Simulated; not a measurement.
# How long does B3LYP take for CH5ClOSi2?

CH5ClOSi2 has 10 atoms, and is taken here with a charge of +1 and with spin multiplicity 2. A run at the B3LYP-D4/aug-pcseg-2 level (357 basis functions) needed 13 s, on 4 threads of an AMD EPYC 9R45 (Zen 5). Every run below took under a minute.

Neighbour distances include: C–Cl 1.79 Å, Si–O 1.57 Å, Si–C 1.66 to 1.94 Å, C–O 1.40 Å. The geometry need not be a minimum. Single point with forces, run with an electronic-structure code. Settings: aug-pcseg-2 (357 functions); unrestricted. B3LYP-D4 took 13 s on 4 threads of an AMD EPYC 9R45 (Zen 5). Result: energy −1155.27621 hartree.

Another geometry was used too. Neighbour distances: Si–O 2.09 Å, Si–C 2.27 Å. No bond of normal length joins its 8 pieces, which come within 1.84 Å. The geometry need not be a minimum. Single point with forces, computed with an electronic-structure code. Settings: def2-SVP (107 functions); unrestricted. ωB97M-V took 22 s on 4 threads of an AMD EPYC 9R45 (Zen 5). Result: energy −1154.27288 hartree.

The B3LYP-D4/aug-pcseg-2 run was launched with `dft run in.yaml --threads 4 --pin off --events-out ev --progress --plain --max-ram 10444MiB`.

Each time is the wall time of a single run on a shared host, where other jobs can slow it. The program was a development build of December 2026, and later builds may differ in speed. Unless noted, its times include a search for a lower state from other starts. The results hold for the settings shown, and need not be converged.
